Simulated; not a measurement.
# C2H9AlClP at 11 levels of theory: results, times and hardware

C2H9AlClP (SMILES [CH3][Al-]([CH3])([PH3+])[Cl]) has 14 atoms, and is taken here as neutral and with spin multiplicity 1. A run at the CCSD(T)/def2-TZVPP level (314 basis functions) took 13 min, on 4 threads of an Arm Neoverse V2.

Neighbour distances include: Al–Cl 2.16 Å, Al–P 2.55 Å, Al–C 1.96 Å, P–H 1.41 Å. Single points, run with an electronic-structure code. Each one ran with 4 threads of an Arm Neoverse V2.

| Method | Basis | Energy (hartree) | Correlation energy (hartree) | HOMO–LUMO gap (eV) | Dipole (D) | Wall time | Notes |
| --- | --- | --- | --- | --- | --- | --- | --- |
| BLYP | def2-TZVPP (314 functions) | −1125.69738 | – | – | – | 2.6 s |  |
| revPBE-D4 | def2-TZVPP (314 functions) | −1125.56396 | – | 4.88 | – | 2.9 s |  |
| B97M-V | def2-TZVPP (314 functions) | −1125.50368 | – | 5.31 | – | 13 s |  |
| r²SCAN-D4 | def2-TZVPP (314 functions) | −1125.63363 | – | 5.39 | 4.37 | 6.5 s | also forces |
| CAM-B3LYP-D4 | def2-TZVPP (314 functions) | −1125.75136 | – | 9.47 | – | 5.0 s |  |
| HSE06-D4 | def2-TZVPP (314 functions) | −1125.24840 | – | 6.24 | – | 4.7 s |  |
| PBE0-D4 | def2-TZVPP (314 functions) | −1125.27557 | – | 7.02 | – | 4.7 s |  |
| B2PLYP | def2-TZVPP (314 functions) | −1125.30976 | – | – | – | 7.0 s | 17 frozen orbitals |
| MP2 | def2-QZVPP (594 functions) | −1124.18724 | −0.86496 | – | – | 29 s | 17 frozen orbitals |
| RPA@PBE | def2-TZVPP (314 functions) | −1124.64138 | −1.41355 | – | – | 6.5 s | 17 frozen orbitals |
| CCSD(T) | def2-TZVPP (314 functions) | −1124.20138 | −0.91298 | – | – | 13 min | 17 frozen orbitals |

At the same numerical settings on the same kind of machine, B2PLYP/def2-TZVPP took about 2.7 times as long as BLYP/def2-TZVPP, RPA@PBE/def2-TZVPP about 2.5 times and CCSD(T)/def2-TZVPP about 300 times. No ratio to BLYP/def2-TZVPP is drawn for r²SCAN-D4/def2-TZVPP or MP2/def2-QZVPP, since the runs differ in settings.

The CCSD(T)/def2-TZVPP run was launched with `dft run in.yaml --threads 4 --pin off --events-out ev --progress --plain --max-ram 11315MiB`.

Times are wall-clock times, each measured once on a shared host, where other jobs can slow it. The program was a development build of December 2026, and later builds may differ in speed. Unless noted, its times include a search for a lower state from other starts. The results hold for the settings shown, and need not be converged.
